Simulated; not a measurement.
# TaAl6: results and run times by method

TaAl6 has 7 atoms, and is taken here with a charge of +1 and with spin multiplicity 1. A run at the CCSD(T)/def2-TZVP level (262 basis functions) took 13 min, on 4 threads of an Arm Neoverse V2, building on an earlier run.

Neighbour distances: Ta–Al 2.44 to 2.61 Å, Al–Al 2.58 to 2.83 Å. Single points, run with an electronic-structure code. Settings: def2-TZVP (262 functions); no search from other starts; core potential; started from an earlier run. Each run used 4 threads of an Arm Neoverse V2.

| Method | Energy (hartree) | Correlation energy (hartree) | HOMO–LUMO gap (eV) | Wall time | Notes |
| --- | --- | --- | --- | --- | --- |
| PBE-D4 | −1510.64069 | – | 0.32 | 6.5 s | also forces |
| revPBE-D4 | −1511.16768 | – | 0.33 | 5.5 s |  |
| r²SCAN-D4 | −1511.22805 | – | 0.39 | 13 s |  |
| HF | −1507.52883 | – | 5.11 | 17 s |  |
| PBE0-D4 | −1510.68391 | – | 1.60 | 13 s |  |
| ωB97X-V | −1510.99314 | – | 4.89 | 37 s |  |
| RPA@PBE | −1508.74759 | −1.30152 | – | 27 s | 30 frozen orbitals |
| CCSD(T) | −1508.45103 | −0.92218 | – | 13 min | 30 frozen orbitals |

No ratio to PBE-D4 is drawn for the higher levels, since the runs differ in settings.

The CCSD(T) run was launched with `dft run in.yaml --threads 4 --pin off --events-out ev --progress --plain --max-ram 4787MiB`.

Each time is the wall time of a single run on a host shared with other jobs, which makes it rough. The times of the program are those of a development build of December 2026. The results hold for the settings shown, and need not be converged.
